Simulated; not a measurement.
Timings for C5H10ClFSi: PBE, PBE0 and more

C5H10ClFSi (SMILES F[Si]1(CCl)CCCC1) has 18 atoms, and is taken here as neutral and with spin multiplicity 1. A geometry optimisation at the PBE0-D4/def2-TZVP level (320 basis functions) finished in 58 s, on 4 threads of an Intel Xeon Platinum 8488C (Sapphire Rapids).

Neighbour distances at the start include: Si–F 1.65 Å, C–Cl 1.81 Å, Si–C 1.89 to 1.90 Å, C–C 1.54 to 1.55 Å. Geometry optimisations, run with an electronic-structure code.

Method   Basis                      Energy (hartree)  Dipole (D)  Wall time  Hardware
PBE-D4   def2-SVP (170 functions)   −1045.02717       0.30        15 s       4 threads, Intel Xeon Platinum 8259CL (Cascade Lake)
HF       6-31G* (148 functions)     −1043.09140       0.82        29 s       4 threads, Intel Xeon Platinum 8259CL (Cascade Lake)
PBE0-D4  def2-TZVP (320 functions)  −1045.73248       0.49        58 s       4 threads, Intel Xeon Platinum 8488C (Sapphire Rapids)

No ratio to PBE-D4/def2-SVP is drawn for PBE0-D4/def2-TZVP, since the runs differ in hardware and settings.

The PBE0-D4/def2-TZVP run was launched with:
    dft run input.yaml --threads 4 --pin off --max-ram 10240MiB --backend cpu --events-out ev --progress --plain --runs-dir out

Each time is the wall time of a single run on a host shared with other jobs, which makes it rough. The program was a development build of December 2026, and later builds may differ in speed. Unless noted, its times include a search for a lower state from other starts. Results belong to these settings; their convergence is not shown here.
